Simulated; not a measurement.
# What PBE and r²SCAN cost for TaBiO

The system is a crystal of composition TaBiO. A run at the r²SCAN level (6 atoms, 10×10×4 k mesh) took 5.2 min, on 1 thread of an Arm Neoverse V2. Every run below took under ten minutes.

Cell: 6 atoms, space group P4/nmm, edges of 3.512, 3.512 and 9.813 Å, angles of 90°, 20.18 Å³ per atom. Single points with forces, stress and populations, run with an electronic-structure code. Settings: a 10×10×4 k mesh; spin-polarised. Each run used 1 thread of an Arm Neoverse V2.
- PBE (plane waves to 420 eV with PAW; started from an earlier run; also bands on a path, DOS, Bader charges and fields on a grid): 2.9 min; no gap, pressure 0.0 GPa, largest force 0.001 eV/Å, net moment 1.05 μB
- r²SCAN (plane waves to 500 eV with PAW): 5.2 min; no gap, pressure −2.0 GPa, largest force 0.777 eV/Å, net moment 2.02 μB

No cost ratio is given, since the runs differ in settings.

The r²SCAN run was launched with `dft run input.yaml --threads 1 --pin off --max-ram 2560MiB --backend cpu --events-out ev --progress --plain --runs-dir out`.

Each time is the wall time of a single run on a host shared with other jobs, which makes it rough. The program was a development build of December 2026, and later builds may differ in speed. With spin, its times can include a search for a lower state. Some runs may not have reached the lowest state. The results hold for the settings shown, and need not be converged.
